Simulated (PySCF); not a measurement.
What BP86 and PBE0 cost for C5H9NO2

C5H9NO2 (SMILES O=[N+]([O-])C1CCCC1) has 17 atoms, and is taken here as neutral and with spin multiplicity 1. An NMR calculation at the PBE0/pcSseg-1 level (181 basis functions) took 22 s in PySCF, on 1 thread of an Arm Neoverse V1.

Neighbour distances: N–O 1.21 Å, C–N 1.51 Å, C–C 1.52 to 1.54 Å, C–H 1.10 Å. NMR calculations, computed with PySCF 2.14.0 (with in-house routines). Settings: pcSseg-1 (181 functions); density fitting. Hardware for each run: 1 thread of an Arm Neoverse V1.

Method   Mean C shielding (ppm)  Mean H shielding (ppm)  HOMO–LUMO gap (eV)  Wall time
BP86     134.5                   29.04                   3.93                37 s
KT3      138.7                   29.12                   4.15                37 s
PBE0     141.2                   29.11                   6.83                22 s
WP04     126.2                   29.43                   5.39                22 s
ωB97X-D  141.4                   29.25                   10.63               29 s

On like hardware and at like settings, ωB97X-D took about 0.78 times as long as BP86. A ratio under one can come from fewer iterations or a quieter host. No ratio to BP86 is drawn for PBE0, because of possibly different loads on the hosts.

Times are wall-clock times, each measured once on a host shared with other jobs, which makes it rough. Results belong to these settings; their convergence is not shown here.
